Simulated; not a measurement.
# ZnAlSiH3F: results and run times by method

ZnAlSiH3F has 7 atoms, and is taken here with a charge of +1 and with spin multiplicity 1. A run at the r²SCAN-D4/def2-SVP level (96 basis functions) took 6.3 s, on 1 thread of an Intel Xeon at 2.5 GHz (Skylake/Cascade Lake).

Neighbour distances include: Zn–Si 2.45 Å, Al–Si 2.67 Å, Al–F 1.70 Å, Si–H 1.51 Å. Single points, run with an electronic-structure code. Each one ran with 1 thread of an Intel Xeon at 2.5 GHz (Skylake/Cascade Lake).

| Method | Basis | Energy (hartree) | HOMO–LUMO gap (eV) | Wall time | Notes |
| --- | --- | --- | --- | --- | --- |
| r²SCAN-D4 | def2-SVP (96 functions) | −2412.06458 | 2.31 | 6.3 s | no search from other starts |
| HF | STO-3G (44 functions) | −2381.48917 | – | 5.1 s |  |

No ratio is drawn from the two times, since the runs differ in settings.

The r²SCAN-D4/def2-SVP run was launched with `dft run input.yaml --threads 1 --pin off --max-ram 2610MiB --events-out events.jsonl --progress --plain --runs-dir runs`.

Each time is the wall time of a single run on a shared host, where other jobs can slow it. The times of the program are those of a development build of December 2026. Unless noted, its times include a search for a lower state from other starts. The results hold for the settings shown, and need not be converged.
